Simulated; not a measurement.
# B2F: results and run times by method

B2F has 3 atoms, and is taken here with a charge of +1 and with spin multiplicity 1. A run at the CCSD(T)/def2-QZVPP level (171 basis functions) took 20 s, on 1 thread of an Intel Xeon Platinum 8581C (Emerald Rapids). Every run below took under a minute.

Neighbour distances: B–F 1.28 Å, B–B 1.56 Å. Single points, computed with an electronic-structure code.

| Method | Basis | Energy (hartree) | Correlation energy (hartree) | Wall time | Hardware | Notes |
| --- | --- | --- | --- | --- | --- | --- |
| PBE | cc-pVDZ (42 functions) | −148.87744 | – | 14 s | 1 thread, Arm Neoverse N1 | unrestricted |
| B97M-V | cc-pVDZ (42 functions) | −149.03828 | – | 53 s | 1 thread, Arm Neoverse N1 | unrestricted |
| r²SCAN | cc-pVDZ (42 functions) | −148.98059 | – | 25 s | 1 thread, Arm Neoverse N1 | unrestricted; also forces |
| HF | cc-pVDZ (42 functions) | −148.38076 | – | 2.0 s | 1 thread, Arm Neoverse N1 | unrestricted |
| B3LYP | cc-pVDZ (42 functions) | −149.05916 | – | 8.5 s | 1 thread, Arm Neoverse N1 | unrestricted |
| r²SCANh | cc-pVDZ (42 functions) | −148.97340 | – | 17 s | 1 thread, Arm Neoverse N1 | unrestricted |
| ωB97M-V | cc-pVDZ (42 functions) | −149.00761 | – | 41 s | 1 thread, Arm Neoverse N1 | unrestricted; also forces |
| B2PLYP | cc-pVDZ (42 functions) | −148.92912 | – | 10 s | 1 thread, Arm Neoverse N1 | 3 frozen orbitals; unrestricted |
| MP2 | cc-pVDZ (42 functions) | −148.65334 | −0.27258 | 2.2 s | 1 thread, Arm Neoverse N1 | 3 frozen orbitals; unrestricted |
| RPA@PBE | cc-pVDZ (42 functions) | −148.82295 | −0.47104 | 22 s | 1 thread, Arm Neoverse N1 | 3 frozen orbitals; unrestricted |
| CCSD(T) | cc-pVDZ (42 functions) | −148.67663 | −0.34150 | 3.0 s | 1 thread, Arm Neoverse N1 | 3 frozen orbitals; also forces |
| CCSD(T) | def2-QZVPP (171 functions) | −148.84656 | −0.44860 | 20 s | 1 thread, Intel Xeon Platinum 8581C (Emerald Rapids) | 3 frozen orbitals |
| CCSDT(Q) | cc-pVDZ (42 functions) | −148.67906 | −0.34393 | 19 s | 1 thread, Arm Neoverse N1 | 3 frozen orbitals |

No ratio to PBE/cc-pVDZ is drawn for the higher levels, because of different hardware or settings or searches for a lower state. ⟨S²⟩ of the unrestricted determinant reaches 0.97, against 0.00 for a pure spin state. CCSDT(Q)/cc-pVDZ lies 2.43 millihartree below CCSD(T)/cc-pVDZ.

The CCSD(T)/def2-QZVPP run was launched with `dft run in.yaml --threads 1 --pin off --events-out ev --progress --plain --max-ram 2393MiB`.

Each time is the wall time of a single run on a shared host, where other jobs can slow it. The times of the program are those of a development build of December 2026. Unless noted, its times include a search for a lower state from other starts. Results belong to these settings; their convergence is not shown here.
